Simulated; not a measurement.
# Timings for AlPO2: r²SCAN and PBE0

AlPO2 (SMILES O=P[O][Al]) has 4 atoms, and is taken here as neutral and with spin multiplicity 3, which need not be its ground state. A run at the PBE0/def2-TZVPD level (166 basis functions) took 7.5 s, on 2 threads of an Intel Xeon 6975P-C (Granite Rapids). Every run below took under ten seconds.

Neighbour distances: P–O 1.47 to 1.59 Å, Al–O 1.75 Å. Single point, run with an electronic-structure code. Settings: def2-TZVPD (166 functions); unrestricted. PBE0 took 7.5 s on 2 threads of an Intel Xeon 6975P-C (Granite Rapids). Result: energy −733.89900 hartree.

Another geometry was used too. Neighbour distances: P–O 1.45 to 1.64 Å, Al–O 1.68 Å. Single point, computed with an electronic-structure code. Settings: def2-SVP (64 functions); unrestricted; no search from other starts. r²SCAN-D4 took 0.91 s on 2 threads of an Intel Xeon 6975P-C (Granite Rapids). Result: energy −733.76867 hartree.

The PBE0/def2-TZVPD run was launched with `dft run input.yaml --threads 2 --pin off --max-ram 4350MiB --events-out events.jsonl --progress --plain --runs-dir runs`.

Each time is the wall time of a single run on a host shared with other jobs, which makes it rough. The times of the program are those of a development build of December 2026. Unless noted, its times include a search for a lower state from other starts. The results hold for the settings shown, and need not be converged.
